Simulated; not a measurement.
What HF and r²SCAN cost for CHO2S

CHO2S (SMILES [O][C][O].[SH]) has 5 atoms, and is taken here as neutral and with spin multiplicity 2. A run at the r²SCAN-D4/def2-SVP level (65 basis functions) needed 20 s, on 1 thread of an Intel Xeon 6975P-C (Granite Rapids).

Neighbour distances: C–O 1.14 to 1.15 Å, S–H 1.33 Å. No bond of normal length joins CO2 and HS, which come within 2.29 Å. Single points, run with an electronic-structure code. Settings: unrestricted. Each one ran with 1 thread of an Intel Xeon 6975P-C (Granite Rapids).

Method     Basis                    Energy (hartree)  Wall time  Notes
r²SCAN-D4  def2-SVP (65 functions)  −586.93943        20 s       no search from other starts
HF         STO-3G (25 functions)    −578.76903        0.34 s

No cost ratio is given, since the runs differ in settings.

The r²SCAN-D4/def2-SVP run was launched with:
    dft run input.yaml --threads 1 --pin off --max-ram 2610MiB --events-out events.jsonl --progress --plain --runs-dir runs

Each time is the wall time of a single run on a host shared with other jobs, which makes it rough. The times of the program are those of a development build of December 2026. Unless noted, its times include a search for a lower state from other starts. Results belong to these settings; their convergence is not shown here.
